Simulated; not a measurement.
# The cost of calculations on RuAl4

RuAl4 has 5 atoms, and is taken here as neutral and with spin multiplicity 1. A run at the CCSD(T)/def2-TZVPP level (224 basis functions) took 2.2 min, on 4 threads of an Arm Neoverse V1, building on an earlier run. Every run below took under five minutes.

Neighbour distances: Ru–Al 2.28 to 2.39 Å, Al–Al 2.96 Å. Single points, computed with an electronic-structure code. Settings: core potential. Each one ran with 4 threads of an Arm Neoverse V1.

| Method | Basis | Energy (hartree) | Correlation energy (hartree) | HOMO–LUMO gap (eV) | Wall time | Notes |
| --- | --- | --- | --- | --- | --- | --- |
| PBE-D4 | def2-TZVP (188 functions) | −1064.23494 | – | 1.51 | 2.4 s | no search from other starts; started from an earlier run |
| r²SCAN | def2-SVPD (130 functions) | −1064.28171 | – | – | 4.2 s |  |
| HSE06-D4 | def2-TZVP (188 functions) | −1064.21534 | – | 1.96 | 3.3 s | no search from other starts; started from an earlier run |
| PBE0-D4 | def2-TZVP (188 functions) | −1064.23673 | – | 2.66 | 3.4 s | no search from other starts; started from an earlier run |
| B2PLYP | def2-TZVP (188 functions) | −1064.14001 | – | – | 6.0 s | 20 frozen orbitals; no search from other starts; started from an earlier run |
| MP2 | def2-TZVP (188 functions) | −1062.69604 | −0.98386 | – | 8.0 s | 20 frozen orbitals; no search from other starts; started from an earlier run |
| RPA@PBE | def2-TZVP (188 functions) | −1062.90749 | −1.25820 | – | 4.6 s | 20 frozen orbitals; no search from other starts; started from an earlier run |
| CCSD(T) | def2-TZVPP (224 functions) | −1062.77615 | −1.06291 | – | 2.2 min | 20 frozen orbitals; no search from other starts; started from an earlier run |

No ratio to PBE-D4/def2-TZVP is drawn for the higher levels, because of different settings or a start from an earlier run. The T1 diagnostic reaches 0.047, so coupled cluster is less dependable here than usual.

The CCSD(T)/def2-TZVPP run was launched with `dft run in.yaml --threads 4 --pin off --events-out ev --progress --plain --max-ram 4787MiB`.

Each time is the wall time of a single run on a host shared with other jobs, which makes it rough. The program was a development build of December 2026, and later builds may differ in speed. Unless noted, its times include a search for a lower state from other starts. The results hold for the settings shown, and need not be converged.
